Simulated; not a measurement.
# The cost of calculations on CH4MoO3

CH4MoO3 has 9 atoms, and is taken here with a charge of +1 and with spin multiplicity 2. A run at the PBE0-D4/def2-TZVP level (188 basis functions) needed 26 s, on 4 threads of an Arm Neoverse V2, building on an earlier run.

Neighbour distances: Mo–O 1.88 Å, Mo–C 1.73 Å, O–H 0.97 Å, C–H 1.10 Å. Single points, run with an electronic-structure code. Settings: def2-TZVP (188 functions); unrestricted; no search from other starts; core potential; started from an earlier run. Hardware for each run: 4 threads of an Arm Neoverse V2.
- PBE-D4: 15 s; energy −334.01754 hartree
- r²SCAN-D4: 38 s; energy −334.16662 hartree
- PBE0-D4: 26 s; energy −333.93941 hartree

No ratio to PBE-D4 is drawn for r²SCAN-D4 or PBE0-D4, because of a start from an earlier run.

The PBE0-D4 run was launched with `dft run in.yaml --threads 4 --pin off --events-out ev --progress --plain --max-ram 3916MiB`.

Each time is the wall time of a single run on a host shared with other jobs, which makes it rough. The program was a development build of December 2026, and later builds may differ in speed. Results belong to these settings; their convergence is not shown here.
